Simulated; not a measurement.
# Timings for TiIF3: PBE, CCSD(T) and more

TiIF3 has 5 atoms, and is taken here as neutral and with spin multiplicity 3, which need not be its ground state. A run at the CCSD(T)/def2-SVP level (99 basis functions) needed 99 s, on 2 threads of an Arm Neoverse V1. Every run below took under five minutes.

Neighbour distances: Ti–I 2.57 Å, Ti–F 1.73 Å. Single points, computed with an electronic-structure code. Settings: def2-TZVP (188 functions); unrestricted; no search from other starts; core potential. Hardware for each run: 4 threads of an Intel Xeon Platinum 8581C (Emerald Rapids).
- PBE-D4 (started from an earlier run): 4.6 s; energy −1446.48597 hartree
- r²SCAN-D4 (started from an earlier run): 11 s; energy −1446.96161 hartree
- PBE0-D4: 13 s; energy −1446.51691 hartree

No ratio to PBE-D4 is drawn for r²SCAN-D4 or PBE0-D4, because of different settings or a start from an earlier run.

Another geometry was used too. Neighbour distances: Ti–I 2.83 Å, Ti–F 1.76 to 1.87 Å. Single points, run with an electronic-structure code. Settings: unrestricted; core potential. Each run used 2 threads of an Arm Neoverse V1.
- MP2 (def2-TZVPP, 207 functions; 12 frozen orbitals): 60 s; energy −1445.34834 hartree, correlation energy −1.59377 hartree
- CCSD(T) (def2-SVP, 99 functions; 12 frozen orbitals): 99 s; energy −1444.19540 hartree, correlation energy −0.95215 hartree

No ratio is drawn from the two times, since the runs differ in settings.

The CCSD(T)/def2-SVP run was launched with `dft run input.yaml --threads 2 --pin off --max-ram 5220MiB --events-out events.jsonl --progress --plain --runs-dir runs`.

Times are wall-clock times, each measured once on a shared host, where other jobs can slow it. The times of the program are those of a development build of December 2026. Unless noted, its times include a search for a lower state from other starts. Results belong to these settings; their convergence is not shown here.
